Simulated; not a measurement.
What PBE and CCSD(T) cost for C2H9BN2

C2H9BN2 (SMILES NBCCN) has 14 atoms, and is taken here as neutral and with spin multiplicity 1. A run at the CCSD(T)/def2-TZVPP level (281 basis functions) finished in 2.0 min, on 4 threads of an Intel Xeon Platinum 8581C (Emerald Rapids). Every run below took under five minutes.

Neighbour distances include: C–N 1.46 Å, B–N 1.39 Å, C–C 1.52 Å, B–C 1.58 Å. Single points, computed with an electronic-structure code. Each one ran with 4 threads of an Intel Xeon Platinum 8581C (Emerald Rapids).

Method     Basis                       Energy (hartree)  Correlation energy (hartree)  HOMO–LUMO gap (eV)  Dipole (D)  Wall time  Notes
PBE-D4     def2-TZVPP (281 functions)  −215.82504        –                             5.19                1.60        2.0 s      also forces
r²SCAN-D4  def2-TZVPP (281 functions)  −215.98091        –                             5.91                1.59        3.0 s      also forces
PBE0-D4    def2-TZVPP (281 functions)  −215.85497        –                             7.64                –           2.0 s
ωB97M-V    def2-TZVPP (281 functions)  −216.00423        –                             11.51               1.59        7.0 s      also forces
ωB97X-V    def2-TZVPP (281 functions)  −216.04908        –                             12.09               –           5.0 s
B2PLYP     def2-TZVPP (281 functions)  −215.91926        –                             –                   –           4.4 s      5 frozen orbitals
MP2        def2-QZVPP (555 functions)  −215.64003        −0.94211                      –                   –           21 s       5 frozen orbitals
CCSD(T)    def2-TZVPP (281 functions)  −215.65308        −0.96567                      –                   –           2.0 min    5 frozen orbitals

With matching settings and hardware, r²SCAN-D4/def2-TZVPP took about 1.5 times as long as PBE-D4/def2-TZVPP, and ωB97M-V/def2-TZVPP about 3.6 times. No ratio to PBE-D4/def2-TZVPP is drawn for the other higher levels, since the runs differ in settings.

The CCSD(T)/def2-TZVPP run was launched with:
    dft run in.yaml --threads 4 --pin off --events-out ev --progress --plain --max-ram 10444MiB

Times are wall-clock times, each measured once on a host shared with other jobs, which makes it rough. The program was a development build of December 2026, and later builds may differ in speed. Unless noted, its times include a search for a lower state from other starts. The results hold for the settings shown, and need not be converged.
